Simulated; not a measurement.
# MoO at 12 levels of theory: results, times and hardware

MoO has 2 atoms, and is taken here as neutral and with spin multiplicity 5, which need not be its ground state. A run at the CCSDT(Q)/def2-SVP level (45 basis functions) needed 84 s, on 1 thread of an Arm Neoverse V1.

Neighbour distances: Mo–O 1.99 Å. Single points, computed with an electronic-structure code. Settings: core potential.

| Method | Basis | Energy (hartree) | Correlation energy (hartree) | Dipole (D) | Wall time | Hardware | Notes |
| --- | --- | --- | --- | --- | --- | --- | --- |
| PBE | def2-SVP (45 functions) | −143.20036 | – | – | 9.5 s | 1 thread, Arm Neoverse V1 | unrestricted |
| r²SCAN | def2-SVP (45 functions) | −143.25180 | – | 4.35 | 18 s | 1 thread, Arm Neoverse V1 | unrestricted; also forces |
| HF | def2-SVP (45 functions) | −142.31189 | – | – | 3.1 s | 1 thread, Arm Neoverse V1 | unrestricted |
| B3LYP | def2-SVP (45 functions) | −143.26095 | – | – | 7.0 s | 1 thread, Arm Neoverse V1 | unrestricted |
| BHLYP | def2-SVP (45 functions) | −143.08863 | – | – | 18 s | 1 thread, Arm Neoverse V1 | unrestricted |
| ωB97X-V | def2-SVP (45 functions) | −143.14579 | – | – | 60 s | 1 thread, Arm Neoverse V1 | unrestricted |
| B2PLYP | def2-SVP (45 functions) | −142.97918 | – | – | 21 s | 1 thread, Arm Neoverse V1 | 5 frozen orbitals; unrestricted |
| MP2 | def2-SVP (45 functions) | −142.71572 | −0.50128 | – | 3.8 s | 1 thread, Arm Neoverse V1 | 1 frozen orbital; restricted open-shell |
| RPA@PBE | def2-SVP (45 functions) | −142.70269 | −0.49993 | – | 14 s | 1 thread, Arm Neoverse V1 | 5 frozen orbitals; unrestricted |
| CCSD | def2-SVP (45 functions) | −142.70779 | −0.39590 | – | 23 s | 1 thread, Arm Neoverse V1 | no frozen orbitals; unrestricted |
| CCSD(T) | def2-TZVPP (87 functions) | −142.77185 | −0.34064 | – | 12 s | 1 × NVIDIA H100 + 2 threads, AMD EPYC 7R13 (Zen 3) | 5 frozen orbitals; unrestricted |
| CCSDT(Q) | def2-SVP (45 functions) | −142.57335 | −0.35890 | – | 84 s | 1 thread, Arm Neoverse V1 | 5 frozen orbitals; restricted open-shell |

No ratio to PBE/def2-SVP is drawn for the higher levels, because of different hardware or settings or searches for a lower state. ⟨S²⟩ of the unrestricted determinant reaches 6.95, against 6.00 for a pure spin state. The T1 diagnostic reaches 0.093, so coupled cluster is less dependable here than usual.

The CCSDT(Q)/def2-SVP run was launched with `dft run in.yaml --threads 1 --pin off --events-out ev --progress --plain --max-ram 2393MiB`.

Each time is the wall time of a single run on a shared host, where other jobs can slow it. Other jobs may have used the GPU too. The times of the program are those of a development build of December 2026. Unless noted, its times include a search for a lower state from other starts. Results belong to these settings; their convergence is not shown here.
